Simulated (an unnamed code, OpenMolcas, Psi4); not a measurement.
# GaH3O at 20 levels of theory: results, times and hardware

GaH3O has 5 atoms, and is taken here as neutral and with spin multiplicity 1. A run at the CCSDTQ/cc-pVDZ level (56 basis functions) needed 61 s in the unnamed code, on one NVIDIA H100 GPU and 2 threads of an AMD EPYC 7R13 (Zen 3).

Neighbour distances: Ga–O 1.79 Å, Ga–H 1.56 to 1.57 Å, O–H 0.96 Å. Single points, computed with the unnamed code.

| Method | Basis | Energy (hartree) | Correlation energy (hartree) | HOMO–LUMO gap (eV) | Wall time | Hardware | Notes |
| --- | --- | --- | --- | --- | --- | --- | --- |
| LDA | cc-pVDZ (56 functions) | −1998.25541 | – | – | 0.39 s | 1 thread, AMD EPYC 7R13 (Zen 3) |  |
| PBE | cc-pVDZ (56 functions) | −2001.47624 | – | 5.13 | 0.63 s | 1 thread, AMD EPYC 7R13 (Zen 3) |  |
| r²SCAN | cc-pVDZ (56 functions) | −2001.80542 | – | – | 1.3 s | 1 thread, AMD EPYC 7R13 (Zen 3) |  |
| HF | cc-pVDZ (56 functions) | −1999.83729 | – | – | 0.60 s | 1 thread, AMD EPYC 7R13 (Zen 3) | unrestricted |
| B3LYP | cc-pVDZ (56 functions) | −2001.90949 | – | – | 1.0 s | 1 thread, AMD EPYC 7R13 (Zen 3) |  |
| PBE0 | cc-pVDZ (56 functions) | −2001.51969 | – | 7.33 | 1.0 s | 1 thread, AMD EPYC 7R13 (Zen 3) |  |
| ωB97M-V | cc-pVDZ (56 functions) | −2001.72031 | – | 11.30 | 3.5 s | 1 thread, AMD EPYC 7R13 (Zen 3) |  |
| B2PLYP | cc-pVDZ (56 functions) | −2001.37162 | – | – | 1.4 s | 1 thread, AMD EPYC 7R13 (Zen 3) | 15 frozen orbitals |
| RPA@PBE | cc-pVDZ (56 functions) | −2000.24117 | −0.43978 | – | 1.4 s | 1 thread, AMD EPYC 7R13 (Zen 3) | 15 frozen orbitals |
| CCSD(T) | cc-pVDZ (56 functions) | −2000.12680 | −0.28951 | – | 0.78 s | 1 thread, AMD EPYC 7R13 (Zen 3) | 15 frozen orbitals |
| CCSD(T) | cc-pVTZ (115 functions) | −2000.30068 | −0.36053 | – | 18 s | 1 thread, AMD EPYC 7R13 (Zen 3) | 15 frozen orbitals; also forces |
| BCCD(T) | cc-pVDZ (56 functions) | −2000.12687 | −0.28958 | – | 0.90 s | 1 thread, AMD EPYC 7R13 (Zen 3) | 15 frozen orbitals |
| CCSDT(Q) | cc-pVDZ (56 functions) | −2000.12810 | −0.29080 | – | 8.0 s | 1 thread, AMD EPYC 7R13 (Zen 3) | 15 frozen orbitals |
| CCSDTQ | cc-pVDZ (56 functions) | −2000.12801 | −0.29070 | – | 61 s | 1 × NVIDIA H100 + 2 threads, AMD EPYC 7R13 (Zen 3) | 15 frozen orbitals |

On like hardware and at like settings, B2PLYP/cc-pVDZ took about as long as r²SCAN/cc-pVDZ, RPA@PBE/cc-pVDZ about as long and CCSDT(Q)/cc-pVDZ about 6.0 times as long. No ratio to r²SCAN/cc-pVDZ is drawn for some of the others, because of different hardware or settings or a very short run. CCSDTQ/cc-pVDZ lies 1.21 millihartree below CCSD(T)/cc-pVDZ.

Another geometry was used too. Neighbour distances: Ga–O 1.68 Å, Ga–H 1.54 Å, O–H 0.95 Å. Single points, run with Psi4 1.11.

| Method | Basis | Energy (hartree) | Correlation energy (hartree) | HOMO–LUMO gap (eV) | Dipole (D) | Hardware | Notes |
| --- | --- | --- | --- | --- | --- | --- | --- |
| MN12-SX | cc-pV(T+d)Z (115 functions) | −2001.52676 | – | 5.83 | 0.68 | 1 thread, Intel Xeon 6975P-C (Granite Rapids) |  |
| DSD-PBEP86 | aug-cc-pVDZ (86 functions) | −2000.84748 | – | – | – | 1 thread, AMD EPYC 7R43 (Zen 3) | 10 frozen orbitals; density fitting for correlation |
| MP2 | aug-cc-pVDZ (86 functions) | −2000.14013 | −0.30542 | – | – | 1 thread, Intel Xeon Platinum 8488C (Sapphire Rapids) | 10 frozen orbitals |
| MP3 | aug-cc-pVDZ (86 functions) | −2000.15122 | −0.31650 | – | – | 1 thread, AMD EPYC 7R43 (Zen 3) | 10 frozen orbitals |

No ratio to MN12-SX/cc-pV(T+d)Z is drawn for DSD-PBEP86/aug-cc-pVDZ, MP2/aug-cc-pVDZ or MP3/aug-cc-pVDZ, since the runs differ in hardware and settings.

Neighbour distances at the start: Ga–O 1.79 Å, Ga–H 1.57 Å, O–H 1.01 Å. Geometry optimisations, computed with the unnamed code. Settings: def2-SVP (61 functions). Hardware for each run: 1 thread of an Arm Neoverse V1.

| Method | Energy (hartree) | Dipole (D) | Wall time |
| --- | --- | --- | --- |
| PBE-D4 | −2001.20474 | 1.41 | 6.7 s |
| r²SCAN | −2001.53511 | 1.45 | 17 s |
| CAM-B3LYP-D4 | −2001.67515 | 1.47 | 12 s |

No ratio to PBE-D4 is drawn for r²SCAN or CAM-B3LYP-D4, because of possibly different numbers of steps.

Neighbour distances: Ga–O 1.68 Å, Ga–H 1.54 Å, O–H 0.95 Å. Single points, computed with OpenMolcas 26.06. Each one ran with 1 thread of an Intel Xeon Platinum 8488C (Sapphire Rapids).

| Method | Basis | Energy (hartree) | Correlation energy (hartree) | HOMO–LUMO gap (eV) | Dipole (D) | Notes |
| --- | --- | --- | --- | --- | --- | --- |
| BLYP | cc-pVDZ (56 functions) | −2001.88329 | – | 4.50 | 0.97 | also forces |
| HF | def2-SVP (61 functions) | −1999.54636 | – | 13.11 | 0.71 | also forces |
| PBE0 | def2-SVP (61 functions) | −2001.22870 | – | 6.88 | 0.90 | also forces |
| MP2 | aug-cc-pVDZ (86 functions) | −2000.14013 | −0.30542 | – | – | 10 frozen orbitals |

The CCSDTQ/cc-pVDZ run was launched with `dft run in.yaml --threads 2 --pin off --events-out ev --progress --plain --max-ram 24576MiB --backend cuda --devices 0, --max-vram 18GiB`.

Each time is the wall time of a single run on a shared host, where other jobs can slow it. Other jobs may have used the GPU too. The times of the unnamed code are those of a development build of December 2026. Unless noted, its times include a search for a lower state from other starts. The results hold for the settings shown, and need not be converged.
